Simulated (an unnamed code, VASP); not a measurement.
# What r²SCAN cost for Cu2SiSe3

The system is a crystal of composition Cu2SiSe3. A relaxation of cell and atoms at the r²SCAN+rVV10 level (6 atoms, 6×6×6 k mesh) needed 79 s in the unnamed code, on 2 threads of an AMD EPYC 9R45 (Zen 5).

Starting cell: 6 atoms, space group P6/mmm, edges of 6.193, 6.193 and 3.465 Å, angles of 90°, 90° and 120°, 19.18 Å³ per atom. Relaxation of cell and atoms, run with the unnamed code. Further output: fields on a grid. Settings: plane waves to 500 eV with PAW; a 6×6×6 k mesh; no spin polarisation. r²SCAN+rVV10 took 79 s on 2 threads of an AMD EPYC 9R45 (Zen 5). Result: relaxed volume 20.68 Å³/atom, no gap.

The cell is the same as at the start above. Single point with forces, stress and fields on a grid, computed with VASP 6.6.1. Settings: plane waves to 600 eV with PAW (Cu, Se, Si); a 6×6×6 k mesh; no spin polarisation; PBEsol. Result: no gap, pressure 0.3 GPa.

The r²SCAN+rVV10 run was launched with `dft run input.yaml --threads 2 --pin off --max-ram 2211MiB --backend cpu --events-out ev --progress --plain --runs-dir out`.

Each time is the wall time of a single run on a shared host, where other jobs can slow it. The times of the unnamed code are those of a development build of December 2026. Results belong to these settings; their convergence is not shown here.
